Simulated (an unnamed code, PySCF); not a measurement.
# What r²SCAN cost for C4H8BN3

C4H8BN3 (SMILES N#CB(N)NC1CC1) has 16 atoms, and is taken here as neutral and with spin multiplicity 1.

Neighbour distances include: C–N 1.15 to 1.42 Å, C–C 1.50 Å, B–N 1.40 Å, B–C 1.54 Å. Single points, computed with the unnamed code. Each run used 4 threads of an Arm Neoverse V1.
- r²SCAN-D4 (def2-SVP, 152 functions; no search from other starts): 2.1 s; energy −345.93797 hartree
- HF (STO-3G, 48 functions): 0.20 s; energy −339.92883 hartree

No cost ratio is given, since the runs differ in settings.

Another geometry was used too. Neighbour distances include: C–N 1.15 to 1.43 Å, B–N 1.40 Å, C–C 1.50 Å, B–C 1.54 Å. NMR calculation with field gradients and fields on a grid, computed with PySCF 2.14.0 (with in-house routines). Settings: pcSseg-1 (176 functions); density fitting; PBE0. Result: mean C shielding 141.7 ppm, mean H shielding 30.06 ppm, HOMO–LUMO gap 6.79 eV.

The r²SCAN-D4/def2-SVP run was launched with `dft run input.yaml --threads 4 --pin off --max-ram 7830MiB --events-out events.jsonl --progress --plain --runs-dir runs`.

Times are wall-clock times, each measured once on a shared host, where other jobs can slow it. The times of the unnamed code are those of a development build of December 2026. Unless noted, its times include a search for a lower state from other starts. Results belong to these settings; their convergence is not shown here.
